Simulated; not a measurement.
# Timings for CH4BeSi: HF and r²SCAN

CH4BeSi (SMILES [BeH-]1[CH2][SiH+]1) has 7 atoms, and is taken here as neutral and with spin multiplicity 3, which need not be its ground state. A run at the r²SCAN-D4/def2-SVP level (61 basis functions) took 4.2 s, on 1 thread of an Intel Xeon at 2.5 GHz (Skylake/Cascade Lake). Every run below took under ten seconds.

Neighbour distances include: Si–C 1.90 Å, Be–Si 2.22 Å, Be–C 1.75 Å, Si–H 1.46 Å. Single points, run with an electronic-structure code. Settings: unrestricted. Each run used 1 thread of an Intel Xeon at 2.5 GHz (Skylake/Cascade Lake).

| Method | Basis | Energy (hartree) | Wall time | Notes |
| --- | --- | --- | --- | --- |
| r²SCAN-D4 | def2-SVP (61 functions) | −344.42161 | 4.2 s | no search from other starts |
| HF | STO-3G (23 functions) | −339.63771 | 0.35 s |  |

No ratio is drawn from the two times, since the runs differ in settings.

The r²SCAN-D4/def2-SVP run was launched with `dft run input.yaml --threads 1 --pin off --max-ram 2610MiB --events-out events.jsonl --progress --plain --runs-dir runs`.

Times are wall-clock times, each measured once on a shared host, where other jobs can slow it. The times of the program are those of a development build of December 2026. Unless noted, its times include a search for a lower state from other starts. The results hold for the settings shown, and need not be converged.
